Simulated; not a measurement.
The cost of calculations on ZrAs2

The system is a crystal of composition ZrAs2. A run at the HSE06 level (12 atoms, 4×8×4 k mesh) took 41 min, on 8 threads of an Arm Neoverse V2.

Starting cell: 12 atoms, space group Pnma, edges of 6.835, 3.709 and 9.092 Å, angles of 90°, 19.21 Å³ per atom. Relaxations of cell and atoms, run with an electronic-structure code. Settings: a 6×10×4 k mesh; no spin polarisation.

Method  Basis        Relaxed volume (Å³/atom)  Gap (eV)  Wall time  Hardware
PBE     PAW, 420 eV  19.35                     none      9.9 min    1 thread, Arm Neoverse V2
r²SCAN  PAW, 500 eV  19.21                     none      6.9 min    4 threads, Intel Xeon at 2.5 GHz (Skylake/Cascade Lake)

No cost ratio is given, since the runs differ in hardware and settings.

Another cell: 12 atoms, space group Pnma, edges of 6.846, 3.717 and 9.122 Å, angles of 90°, 19.35 Å³ per atom. Single points with forces, stress, bands on a path, DOS, populations and fields on a grid, computed with an electronic-structure code. Settings: plane waves to 420 eV with PAW; no spin polarisation.

Method  k mesh  Gap (eV)  Pressure (GPa)  Largest force (eV/Å)  Wall time  Hardware
PBE     6×10×4  none      0.0             0.001                 85 s       8 threads, Intel Xeon at 2.1 GHz (Emerald Rapids)
HSE06   4×8×4   none      −2.8            0.243                 41 min     8 threads, Arm Neoverse V2

No ratio is drawn from the two times, since the runs differ in hardware and settings.

The HSE06 run was launched with:
    dft run input.yaml --threads 8 --pin off --max-ram 22528MiB --backend cpu --events-out ev --progress --plain --runs-dir out

Each time is the wall time of a single run on a host shared with other jobs, which makes it rough. The program was a development build of December 2026, and later builds may differ in speed. Results belong to these settings; their convergence is not shown here.
